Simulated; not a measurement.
# CHFGeNa: results and run times by method

CHFGeNa has 5 atoms, and is taken here with a charge of +1 and with spin multiplicity 1. A run at the r²SCAN-D4/def2-SVP level (80 basis functions) took 2.6 s, on 1 thread of an Arm Neoverse V1. Every run below took under ten seconds.

Neighbour distances include: Na–Ge 3.31 Å, Ge–F 1.90 Å, Ge–C 2.01 Å, Na–F 1.95 Å. Single points, computed with an electronic-structure code. Hardware for each run: 1 thread of an Arm Neoverse V1.
- r²SCAN-D4 (def2-SVP, 80 functions; no search from other starts): 2.6 s; energy −2376.99291 hartree
- HF (STO-3G, 38 functions): 0.30 s; energy −2347.41762 hartree

No ratio is drawn from the two times, since the runs differ in settings.

The r²SCAN-D4/def2-SVP run was launched with `dft run input.yaml --threads 1 --pin off --max-ram 2610MiB --events-out events.jsonl --progress --plain --runs-dir runs`.

Times are wall-clock times, each measured once on a host shared with other jobs, which makes it rough. The program was a development build of December 2026, and later builds may differ in speed. Unless noted, its times include a search for a lower state from other starts. The results hold for the settings shown, and need not be converged.
